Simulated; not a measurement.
# CH5FGeOSi at 3 levels of theory: results, times and hardware

CH5FGeOSi (SMILES O=C[SiH2][GeH2][F]) has 10 atoms, and is taken here as neutral and with spin multiplicity 1. A run at the CCSD(T)/def2-SVP level (117 basis functions) took 10 s, on 2 threads of an Intel Xeon 6975P-C (Granite Rapids).

Neighbour distances include: Ge–Si 2.40 Å, Ge–F 1.77 Å, Si–C 1.95 Å, C–O 1.21 Å. Single points, run with an electronic-structure code. Each run used 2 threads of an Intel Xeon 6975P-C (Granite Rapids).
- MP2 (def2-TZVPP, 253 functions; 17 frozen orbitals): 5.1 s; energy −2580.50375 hartree, correlation energy −1.01313 hartree
- CCSD(T) (def2-SVP, 117 functions; 17 frozen orbitals): 10 s; energy −2579.73717 hartree, correlation energy −0.88273 hartree

No cost ratio is given, since the runs differ in settings.

Another geometry was used too. Neighbour distances include: Ge–Si 2.37 Å, Ge–F 1.76 Å, Si–C 1.92 Å, C–O 1.20 Å. Single point, computed with an electronic-structure code. Settings: def2-SVP (117 functions); no search from other starts. r²SCAN-D4 took 1.1 s on 2 threads of an Intel Xeon 6975P-C (Granite Rapids). Result: energy −2582.01601 hartree, HOMO–LUMO gap 3.25 eV.

The CCSD(T)/def2-SVP run was launched with `dft run input.yaml --threads 2 --pin off --max-ram 5220MiB --events-out events.jsonl --progress --plain --runs-dir runs`.

Times are wall-clock times, each measured once on a host shared with other jobs, which makes it rough. The program was a development build of December 2026, and later builds may differ in speed. Unless noted, its times include a search for a lower state from other starts. Results belong to these settings; their convergence is not shown here.
